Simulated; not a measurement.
# Sn3Si2 at 2 levels of theory: results, times and hardware

The system is a crystal of composition Sn3Si2. A run at the r²SCAN level (5 atoms, 12×12×12 k mesh) finished in 48 s, on 1 thread of an Intel Xeon Platinum 8488C (Sapphire Rapids).

Cell: 5 atoms, space group I4/mmm, edges of 10.995 Å, angles of 162.2°, 162.2° and 25.2°, 24.77 Å³ per atom. Single points with forces and stress, run with an electronic-structure code. Settings: a 12×12×12 k mesh; no spin polarisation. Each one ran with 1 thread of an Intel Xeon Platinum 8488C (Sapphire Rapids).

| Method | Basis | Gap (eV) | Pressure (GPa) | Largest force (eV/Å) | Wall time | Notes |
| --- | --- | --- | --- | --- | --- | --- |
| PBE | PAW, 420 eV | none | 0.0 | 0.002 | 1.9 min | also bands on a path, DOS, Bader charges, populations and fields on a grid |
| r²SCAN | PAW, 500 eV | none | −1.2 | 0.104 | 48 s |  |

No ratio is drawn from the two times, since the runs differ in settings.

The r²SCAN run was launched with `dft run input.yaml --threads 1 --pin off --max-ram 2560MiB --backend cpu --events-out ev --progress --plain --runs-dir out`.

Each time is the wall time of a single run on a host shared with other jobs, which makes it rough. The program was a development build of December 2026, and later builds may differ in speed. Results belong to these settings; their convergence is not shown here.
